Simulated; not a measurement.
C15H21CrO9: results and run times by method

C15H21CrO9 has 46 atoms, and is taken here as neutral and with spin multiplicity 4, which need not be its ground state. A run at the RPA@PBE/def2-SVP level (472 basis functions) took 15 s, on one NVIDIA H100 GPU and 2 threads of an AMD EPYC 7R13 (Zen 3), building on an earlier run. Every run below took under a minute.

Neighbour distances: Cr–O 1.94 to 1.99 Å, C–O 1.27 to 1.43 Å, C–C 1.40 to 1.51 Å, C–H 1.10 to 1.11 Å. Single points, run with an electronic-structure code. Settings: unrestricted; no search from other starts. Each one ran with one NVIDIA H100 GPU and 2 threads of an AMD EPYC 7R13 (Zen 3).

Method      Basis                      Energy (hartree)  Correlation energy (hartree)  Wall time  Notes
LDA         def2-TZVP (915 functions)  −2294.09781       –                             7.5 s      density fitting; started from an earlier run
PBE-D4      def2-TZVP (915 functions)  −2304.84670       –                             12 s       density fitting; started from an earlier run
B97M-V      def2-TZVP (915 functions)  −2306.06427       –                             28 s       density fitting; started from an earlier run
r²SCAN-D4   def2-TZVP (915 functions)  −2305.82819       –                             12 s       density fitting; started from an earlier run
HF          STO-3G (159 functions)     −2270.67719       –                             12 s
PBE0-D4     def2-TZVP (915 functions)  −2304.87882       –                             20 s       density fitting; started from an earlier run
r²SCAN0-D4  def2-TZVP (915 functions)  −2305.60272       –                             25 s       density fitting; started from an earlier run
MP2         def2-SVP (472 functions)   −2300.36102       −3.89478                      21 s       29 frozen orbitals; started from an earlier run
RPA@PBE     def2-SVP (472 functions)   −2302.26908       −6.16932                      15 s       29 frozen orbitals; started from an earlier run

No ratio to PBE-D4/def2-TZVP is drawn for the higher levels, because of different settings or a start from an earlier run.

The RPA@PBE/def2-SVP run was launched with:
    dft run in.yaml --threads 2 --pin off --events-out ev --progress --plain --max-ram 32768MiB --backend cuda --devices 0, --max-vram 18GiB

Times are wall-clock times, each measured once on a host shared with other jobs, which makes it rough. Other jobs may have used the GPU too. The times of the program are those of a development build of December 2026. Results belong to these settings; their convergence is not shown here.
